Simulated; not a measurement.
# What PBE and CCSD(T) cost for Pd3

Pd3 has 3 atoms, and is taken here with a charge of −1 and with spin multiplicity 4, which need not be its ground state. A run at the CCSD(T)/def2-TZVPD level (120 basis functions) took 2.2 min, on 4 threads of an Arm Neoverse V1, building on an earlier run. Every run below took under five minutes.

Neighbour distances: Pd–Pd 2.49 to 2.68 Å. Single points, run with an electronic-structure code. Settings: unrestricted; no search from other starts. Each run used 4 threads of an Arm Neoverse V1.

| Method | Basis | Energy (hartree) | Correlation energy (hartree) | Wall time | Notes |
| --- | --- | --- | --- | --- | --- |
| BLYP-D4 | def2-TZVPD (120 functions) | −383.70453 | – | 20 s | core potential; started from an earlier run |
| PBE-D4 | def2-TZVPD (120 functions) | −383.83606 | – | 11 s | core potential; started from an earlier run |
| B97M-V | def2-TZVPD (120 functions) | −383.72201 | – | 54 s | core potential; started from an earlier run |
| r²SCAN-D4 | def2-TZVPD (120 functions) | −383.88677 | – | 24 s | core potential; started from an earlier run |
| HF | STO-3G (81 functions) | −14667.97255 | – | 10 s |  |
| HSE06-D4 | def2-TZVPD (120 functions) | −383.70272 | – | 8.0 s | core potential; started from an earlier run |
| ωB97M-V | def2-TZVPD (120 functions) | −383.47596 | – | 55 s | core potential; started from an earlier run |
| ωB97X-V | def2-TZVPD (120 functions) | −383.59009 | – | 39 s | core potential; started from an earlier run |
| RPA@PBE | def2-TZVPD (120 functions) | −382.98844 | −2.07289 | 11 s | no frozen orbitals; core potential; started from an earlier run |
| CCSD(T) | def2-TZVPD (120 functions) | −382.52086 | −1.40342 | 2.2 min | no frozen orbitals; core potential; started from an earlier run |

No ratio to PBE-D4/def2-TZVPD is drawn for the higher levels, because of different settings or a start from an earlier run. The highest filled level lies above zero in at least one run, where the extra charge is then held only by the finite basis. ⟨S²⟩ of the unrestricted determinant reaches 7.04, against 3.75 for a pure spin state. The T1 diagnostic reaches 0.056, so coupled cluster is less dependable here than usual.

The CCSD(T)/def2-TZVPD run was launched with `dft run in.yaml --threads 4 --pin off --events-out ev --progress --plain --max-ram 3916MiB`.

Each time is the wall time of a single run on a shared host, where other jobs can slow it. The program was a development build of December 2026, and later builds may differ in speed. The results hold for the settings shown, and need not be converged.
